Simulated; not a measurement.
# B32N32O: results and run times by method

The system is a supercell of composition B32N32O with a charge of +1 per cell. A run at the HSE06 level (65 atoms, 1×1×1 shifted k mesh) finished in 1.8 min, on 7 threads of an Arm Neoverse V2. Every run below took under five minutes.

Starting cell: 65 atoms, edges of 7.212 Å, angles of 90°, 5.77 Å³ per atom. Relaxation of the atoms, run with an electronic-structure code. Further output: populations. Settings: plane waves to 420 eV with PAW; a 1×1×1 shifted k mesh; spin-polarised; symmetry off. PBEsol took 1.8 min on 7 threads of an Arm Neoverse V2. Result: gap 0.48 eV, net moment 1.00 μB.

Cell: 65 atoms, edges of 7.212 Å, angles of 90°, 5.77 Å³ per atom. Its atoms' positions may differ from those above. Single point with forces, populations and analysis of states, computed with an electronic-structure code. Settings: plane waves to 420 eV with PAW; a 1×1×1 shifted k mesh; spin-polarised; symmetry off. HSE06 took 1.8 min on 7 threads of an Arm Neoverse V2. Result: gap 1.67 eV, largest force 0.959 eV/Å, net moment 1.00 μB.

The forces show that the atoms are well away from equilibrium.

The HSE06 run was launched with `dft run in.yaml --threads 7 --pin off --max-ram 13300MiB --runs-dir r --events-out ev --progress --plain`.

Each time is the wall time of a single run on a host shared with other jobs, which makes it rough. The times of the program are those of a development build of December 2026. With spin, its times can include a search for a lower state. Gaps lie between the cell's highest filled and lowest empty level on the k mesh. The 1×1×1 mesh is coarse, and a denser one would cost more. Results belong to these settings; their convergence is not shown here.
